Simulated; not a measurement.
# What PBE and HSE06 cost for ZnB63P63

The system is a supercell of composition ZnB63P63 with a charge of +2 per cell. A run at the HSE06 level (127 atoms, 1×1×1 shifted k mesh) took 81 s, on one NVIDIA H100 GPU and 4 threads of an AMD EPYC 7R13 (Zen 3), building on an earlier run. Every run below took under five minutes.

Cell: 127 atoms, edges of 12.864 Å, angles of 60°, 11.85 Å³ per atom. Single points with forces, run with an electronic-structure code. Settings: spin-polarised; total moment held. Hardware for each run: one NVIDIA H100 GPU and 4 threads of an AMD EPYC 7R13 (Zen 3).
- PBE (plane waves to 420 eV with PAW (an earlier set); 2×2×2 shifted mesh; started from an earlier run; also populations, field gradients and analysis of states): 31 s; no gap, largest force 0.224 eV/Å, net moment 2.00 μB
- r²SCAN (plane waves to 500 eV with PAW (an earlier set); 2×2×2 shifted mesh): 8.7 s; no gap, largest force 0.258 eV/Å, net moment 2.00 μB
- HSE06 (plane waves to 420 eV with PAW (an earlier set); 1×1×1 shifted mesh; started from an earlier run; also populations, field gradients and analysis of states): 81 s; largest force 0.349 eV/Å

No ratio to PBE is drawn for r²SCAN or HSE06, since the runs differ in settings. At one k point in this cell, the results of HSE06 may be off.

Each time is the wall time of a single run on a shared host, where other jobs can slow it. Other jobs may have used the GPU too. The times of the program are those of a development build of December 2026. With spin, its times can include a search for a lower state. Results belong to these settings; their convergence is not shown here.
